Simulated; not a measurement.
How long does CCSD(T) take for C2H7NO2Ta?

C2H7NO2Ta has 13 atoms, and is taken here as neutral and with spin multiplicity 2. A run at the CCSD(T)/def2-TZVPP level (309 basis functions) needed 39 s, on one NVIDIA H100 GPU and 2 threads of an AMD EPYC 7R13 (Zen 3). Every run below took under a minute.

Neighbour distances include: Ta–O 1.91 to 1.92 Å, Ta–N 1.78 Å, C–O 1.39 Å, C–N 1.42 Å. Single points, computed with an electronic-structure code. Settings: unrestricted; core potential. Hardware for each run: one NVIDIA H100 GPU and 2 threads of an AMD EPYC 7R13 (Zen 3).

Method   Basis                       Energy (hartree)  Correlation energy (hartree)  Wall time  Notes
PBE      def2-TZVP (237 functions)   −342.56716        –                             2.3 s
r²SCAN   def2-TZVP (237 functions)   −342.74393        –                             2.7 s
B3LYP    def2-TZVP (237 functions)   −342.89226        –                             2.6 s
PBE0     def2-TZVP (237 functions)   −342.52645        –                             2.8 s
ωB97M-V  def2-TZVP (237 functions)   −342.65895        –                             5.5 s
B2PLYP   def2-TZVP (237 functions)   −342.46360        –                             4.2 s      9 frozen orbitals
MP2      def2-QZVPP (576 functions)  −341.89922        −1.27644                      8.5 s      9 frozen orbitals
CCSD(T)  def2-TZVPP (309 functions)  −341.87535        −1.26700                      39 s       9 frozen orbitals

No ratio to PBE/def2-TZVP is drawn for the higher levels, because of different settings or searches for a lower state.

The CCSD(T)/def2-TZVPP run was launched with:
    dft run in.yaml --threads 2 --pin off --events-out ev --progress --plain --max-ram 34560MiB --backend cuda --devices 0, --max-vram 37GiB

Times are wall-clock times, each measured once on a host shared with other jobs, which makes it rough. Other jobs may have used the GPU too. The program was a development build of December 2026, and later builds may differ in speed. Unless noted, its times include a search for a lower state from other starts. The results hold for the settings shown, and need not be converged.
